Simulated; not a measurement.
# How long does CCSD(T) take for CH3OSi?

CH3OSi has 6 atoms, and is taken here as neutral and with spin multiplicity 2. A run at the CCSD(T)/def2-TZVPP level (146 basis functions) took 82 s, on 2 threads of an Arm Neoverse V1. Every run below took under five minutes.

Neighbour distances: Si–O 2.17 Å, Si–C 1.70 Å, O–H 0.96 to 0.97 Å, C–H 1.08 Å. Single points, run with an electronic-structure code. Settings: def2-TZVPP (146 functions); unrestricted. Hardware for each run: 2 threads of an Arm Neoverse V1.
- PBE-D4: 3.8 s; energy −404.27100 hartree
- r²SCAN-D4: 10 s; energy −404.45842 hartree
- B3LYP-D4: 6.0 s; energy −404.57661 hartree
- PBE0-D4: 6.5 s; energy −404.29521 hartree
- ωB97M-V: 32 s; energy −404.48465 hartree
- CCSD(T) (7 frozen orbitals): 82 s; energy −403.88351 hartree, correlation energy −0.54167 hartree

No ratio to PBE-D4 is drawn for the higher levels, because of different settings or searches for a lower state. ⟨S²⟩ of the unrestricted determinant reaches 1.09, against 0.75 for a pure spin state. The T1 diagnostic reaches 0.050, so coupled cluster is less dependable here than usual.

The CCSD(T) run was launched with `dft run in.yaml --threads 2 --pin off --events-out ev --progress --plain --max-ram 4352MiB`.

Times are wall-clock times, each measured once on a shared host, where other jobs can slow it. The program was a development build of December 2026, and later builds may differ in speed. Unless noted, its times include a search for a lower state from other starts. Results belong to these settings; their convergence is not shown here.
